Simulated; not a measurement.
# What r²SCAN and HSE06 cost for Li9Ba8F24

The system is a supercell of composition Li9Ba8F24. A run at the HSE06 level (41 atoms, 1×1×1 shifted k mesh) needed 2.7 min, on 7 threads of an Arm Neoverse V2. Every run below took under five minutes.

Cell: 41 atoms, edges of 7.917 Å, angles of 90°, 12.10 Å³ per atom. Single points with forces, populations and analysis of states, computed with an electronic-structure code. Settings: a 1×1×1 shifted k mesh; spin-polarised; symmetry off. Each run used 7 threads of an Arm Neoverse V2.
- r²SCAN (plane waves to 500 eV with PAW): 34 s; gap 1.21 eV, largest force 0.272 eV/Å, net moment 1.00 μB
- HSE06 (plane waves to 420 eV with PAW): 2.7 min; gap 1.73 eV, largest force 0.120 eV/Å, net moment 1.00 μB

No ratio is drawn from the two times, since the runs differ in settings. At one k point in this cell, the results of HSE06 may be off.

The HSE06 run was launched with `dft run in.yaml --threads 7 --pin off --max-ram 13300MiB --runs-dir r --events-out ev --progress --plain`.

Each time is the wall time of a single run on a shared host, where other jobs can slow it. The times of the program are those of a development build of December 2026. With spin, its times can include a search for a lower state. Gaps lie between the cell's highest filled and lowest empty level on the k mesh. The 1×1×1 mesh is coarse, and a denser one would cost more. Results belong to these settings; their convergence is not shown here.
